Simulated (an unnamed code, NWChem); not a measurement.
# What PBE and CCSD(T) cost for CH8AlN

CH8AlN has 11 atoms, and is taken here as neutral and with spin multiplicity 1. A run at the CCSD(T)/def2-TZVPP level (216 basis functions) took 23 s in the unnamed code, on 2 threads of an Intel Xeon 6975P-C (Granite Rapids).

Neighbour distances include: Al–N 2.05 Å, C–N 1.47 Å, Al–H 1.60 to 1.61 Å, N–H 1.02 Å. Single points, computed with the unnamed code. Hardware for each run: 2 threads of an Intel Xeon 6975P-C (Granite Rapids).

| Method | Basis | Energy (hartree) | Correlation energy (hartree) | HOMO–LUMO gap (eV) | Wall time | Notes |
| --- | --- | --- | --- | --- | --- | --- |
| BLYP-D4 | def2-TZVPP (216 functions) | −340.10717 | – | – | 1.6 s |  |
| PBE-D4 | def2-TZVPP (216 functions) | −339.87453 | – | – | 1.5 s |  |
| B97M-V | def2-TZVPP (216 functions) | −340.09084 | – | – | 5.5 s |  |
| r²SCAN-D4 | def2-TZVPP (216 functions) | −340.05998 | – | – | 2.6 s |  |
| B3LYP-D4 | def2-TZVPP (216 functions) | −340.19416 | – | – | 1.8 s |  |
| PBE0-D4 | def2-TZVPP (216 functions) | −339.91658 | – | 7.28 | 1.7 s |  |
| ωB97M-V | def2-TZVPP (216 functions) | −340.06459 | – | – | 4.6 s |  |
| PBE-QIDH | def2-TZVPP (216 functions) | −339.81426 | – | – | 3.7 s | 7 frozen orbitals |
| MP2 | def2-QZVPP (424 functions) | −339.49591 | −0.53880 | – | 14 s | 7 frozen orbitals |
| RPA@PBE | def2-TZVPP (216 functions) | −339.81255 | −0.90340 | – | 3.5 s | 7 frozen orbitals |
| CCSD(T) | def2-TZVPP (216 functions) | −339.51393 | −0.56915 | – | 23 s | 7 frozen orbitals |

With matching settings and hardware, PBE-QIDH/def2-TZVPP took about 2.4 times as long as PBE-D4/def2-TZVPP, RPA@PBE/def2-TZVPP about 2.3 times and CCSD(T)/def2-TZVPP about 15 times. No ratio to PBE-D4/def2-TZVPP is drawn for MP2/def2-QZVPP, since the runs differ in settings.

Neighbour distances at the start include: Al–N 2.04 Å, C–N 1.46 Å, Al–H 1.57 Å, N–H 1.02 Å. Geometry optimisations, run with the unnamed code.

| Method | Basis | Energy (hartree) | Dipole (D) | Wall time | Hardware |
| --- | --- | --- | --- | --- | --- |
| r²SCAN | def2-SVP (86 functions) | −339.86097 | 5.75 | 8.5 s | 2 threads, Intel Xeon Platinum 8581C (Emerald Rapids) |
| PBE0-D4 | def2-TZVP (147 functions) | −339.91361 | 5.48 | 17 s | 2 threads, Arm Neoverse V2 |

No cost ratio is given, since the runs differ in hardware and settings.

Neighbour distances include: Al–N 2.05 Å, C–N 1.47 Å, Al–H 1.60 to 1.61 Å, N–H 1.02 Å. Single points with forces, computed with NWChem 7.3.0. Hardware for each run: 1 thread of an Intel Xeon 6975P-C (Granite Rapids).

| Method | Basis | Energy (hartree) | HOMO–LUMO gap (eV) | Dipole (D) | Notes |
| --- | --- | --- | --- | --- | --- |
| BLYP | 6-31G** (86 functions) | −340.02262 | 5.54 | 5.64 |  |
| B3LYP | 6-31G* (65 functions) | −340.11035 | 7.23 | 5.68 | Cartesian functions |

The CCSD(T)/def2-TZVPP run was launched with `dft run in.yaml --threads 2 --pin off --events-out ev --progress --plain --max-ram 4352MiB`.

Each time is the wall time of a single run on a host shared with other jobs, which makes it rough. The unnamed code was a development build of December 2026, and later builds may differ in speed. Unless noted, its times include a search for a lower state from other starts. The results hold for the settings shown, and need not be converged.
